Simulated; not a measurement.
# Zn4SeO3: results and run times by method

The system is a crystal of composition Zn4SeO3. A run at the r²SCAN level (8 atoms, 6×6×6 k mesh) finished in 33 s, on 1 thread of an Intel Xeon at 2.5 GHz (Skylake/Cascade Lake). Every run below took under a minute.

Cell: 8 atoms, space group P-43m, edges of 4.892 Å, angles of 90°, 14.64 Å³ per atom. Single points with forces and stress, run with an electronic-structure code. Settings: no spin polarisation. Each one ran with 1 thread of an Intel Xeon at 2.5 GHz (Skylake/Cascade Lake).

| Method | Basis | k mesh | Gap (eV) | Pressure (GPa) | Largest force (eV/Å) | Wall time |
| --- | --- | --- | --- | --- | --- | --- |
| PBE | PAW, 420 eV | 4×4×4 | none | 0.0 | 0.021 | 7.6 s |
| r²SCAN | PAW, 500 eV | 6×6×6 | 0.33 | −4.5 | 0.008 | 33 s |

No ratio is drawn from the two times, since the runs differ in settings.

The r²SCAN run was launched with `dft run input.yaml --threads 1 --pin off --max-ram 2560MiB --backend cpu --events-out ev --progress --plain --runs-dir out`.

Times are wall-clock times, each measured once on a shared host, where other jobs can slow it. The program was a development build of December 2026, and later builds may differ in speed. Gaps are read on the k mesh, which can miss the band edges. The results hold for the settings shown, and need not be converged.
